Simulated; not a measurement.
# In33O47 at 2 levels of theory: results, times and hardware

The system is a supercell of composition In33O47 with a charge of −1 per cell. A run at the HSE06 level (80 atoms, 1×1×1 shifted k mesh) took 41 s, on one NVIDIA GB300 GPU and 8 threads of an Arm Neoverse V2.

Cell: 80 atoms, edges of 10.161 Å, angles of 90°, 13.12 Å³ per atom. Single point with forces, populations and analysis of states, computed with an electronic-structure code. Settings: plane waves to 420 eV with PAW; a 1×1×1 shifted k mesh; no spin polarisation; symmetry off. HSE06 took 41 s on one NVIDIA GB300 GPU and 8 threads of an Arm Neoverse V2. Result: gap 0.96 eV, largest force 0.260 eV/Å.

At one k point in this cell, the results of HSE06 may be off.

Starting cell: 80 atoms, edges of 10.161 Å, angles of 90°, 13.12 Å³ per atom. Its atoms' positions may differ from those above. Relaxation of the atoms, run with an electronic-structure code. Further output: populations. Settings: plane waves to 420 eV with PAW; a 1×1×1 shifted k mesh; no spin polarisation; symmetry off. PBEsol took 23 s on one NVIDIA GB300 GPU and 8 threads of an Arm Neoverse V2. Result: gap 0.71 eV.

The HSE06 run was launched with `dft run in.yaml --threads 8 --pin off --max-ram 118750MiB --runs-dir r --events-out ev --progress --plain --backend cuda --devices 0,`.

Each time is the wall time of a single run on a shared host, where other jobs can slow it. Other jobs may have used the GPU too. The times of the program are those of a development build of December 2026. Gaps lie between the cell's highest filled and lowest empty level on the k mesh. Results belong to these settings; their convergence is not shown here.
